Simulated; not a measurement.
# How long does CCSD(T) take for Si2H2Cl3F?

Si2H2Cl3F (SMILES F[SiH2][Si](Cl)(Cl)Cl) has 8 atoms, and is taken here as neutral and with spin multiplicity 1. A run at the CCSD(T)/def2-TZVPP level (269 basis functions) needed 3.2 min, on 4 threads of an AMD EPYC 7B13 (Zen 3).

Neighbour distances: Si–Cl 2.04 Å, Si–Si 2.34 Å, Si–F 1.60 Å, Si–H 1.48 Å. Single points, run with an electronic-structure code. Hardware for each run: 4 threads of an AMD EPYC 7B13 (Zen 3).

| Method | Basis | Energy (hartree) | Correlation energy (hartree) | HOMO–LUMO gap (eV) | Dipole (D) | Wall time | Notes |
| --- | --- | --- | --- | --- | --- | --- | --- |
| LDA | def2-TZVPP (269 functions) | −2053.54894 | – | 5.10 | – | 3.4 s |  |
| BLYP-D4 | def2-TZVPP (269 functions) | −2060.95675 | – | 5.34 | – | 3.7 s |  |
| B97M-V | def2-TZVPP (269 functions) | −2060.42169 | – | 5.81 | – | 13 s |  |
| r²SCAN-D4 | def2-TZVPP (269 functions) | −2060.78327 | – | 5.84 | 1.20 | 7.5 s | also forces |
| CAM-B3LYP-D4 | def2-TZVPP (269 functions) | −2061.00169 | – | 9.74 | – | 4.6 s |  |
| HSE06-D4 | def2-TZVPP (269 functions) | −2060.13904 | – | 6.57 | – | 4.5 s |  |
| PBE0-D4 | def2-TZVPP (269 functions) | −2060.17946 | – | 7.34 | – | 7.5 s |  |
| PBE-QIDH | def2-TZVPP (269 functions) | −2059.74172 | – | – | – | 6.5 s | 26 frozen orbitals |
| MP2 | def2-QZVPP (467 functions) | −2058.51058 | −1.14794 | – | – | 20 s | 26 frozen orbitals |
| RPA@PBE | def2-TZVPP (269 functions) | −2058.92636 | −1.70801 | – | – | 6.5 s | 26 frozen orbitals |
| CCSD(T) | def2-TZVPP (269 functions) | −2058.45403 | −1.15247 | – | – | 3.2 min | 26 frozen orbitals |

On like hardware and at like settings, PBE-QIDH/def2-TZVPP took about 1.9 times as long as LDA/def2-TZVPP, RPA@PBE/def2-TZVPP about 1.9 times and CCSD(T)/def2-TZVPP about 57 times. No ratio to LDA/def2-TZVPP is drawn for r²SCAN-D4/def2-TZVPP or MP2/def2-QZVPP, since the runs differ in settings.

The CCSD(T)/def2-TZVPP run was launched with `dft run in.yaml --threads 4 --pin off --events-out ev --progress --plain --max-ram 10444MiB`.

Each time is the wall time of a single run on a shared host, where other jobs can slow it. The program was a development build of December 2026, and later builds may differ in speed. Unless noted, its times include a search for a lower state from other starts. The results hold for the settings shown, and need not be converged.
